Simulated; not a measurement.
What PBE and RPA@PBE cost for Pt2Ni4

Pt2Ni4 has 6 atoms, and is taken here as neutral and with spin multiplicity 1. A run at the RPA@PBE/def2-TZVP level (260 basis functions) needed 5.5 min, on 4 threads of an Arm Neoverse V1, building on an earlier run. Every run below took under ten minutes.

Neighbour distances: Pt–Pt 2.63 Å, Pt–Ni 2.31 to 2.49 Å, Ni–Ni 2.17 Å. Single points, computed with an electronic-structure code. Settings: def2-TZVP (260 functions); no search from other starts; core potential; started from an earlier run. Each run used 4 threads of an Arm Neoverse V1.

Method        Energy (hartree)  Correlation energy (hartree)  HOMO–LUMO gap (eV)  Dipole (D)  Wall time  Notes
PBE-D4        −6271.31609       –                             0.03                0.57        15 s       also forces
r²SCAN-D4     −6272.11668       –                             0.16                –           30 s
HF            −6263.63409       –                             5.32                –           2.3 min
BHLYP-D4      −6271.21999       –                             3.58                –           2.3 min
CAM-B3LYP-D4  −6272.13731       –                             3.91                –           2.2 min
PBE0-D4       −6270.93053       –                             1.67                –           90 s
RPA@PBE       −6268.23535       −5.39514                      –                   –           5.5 min    20 frozen orbitals

No ratio to PBE-D4 is drawn for the higher levels, since the runs differ in settings.

The RPA@PBE run was launched with:
    dft run in.yaml --threads 4 --pin off --events-out ev --progress --plain --max-ram 4787MiB

Times are wall-clock times, each measured once on a host shared with other jobs, which makes it rough. The times of the program are those of a development build of December 2026. Results belong to these settings; their convergence is not shown here.
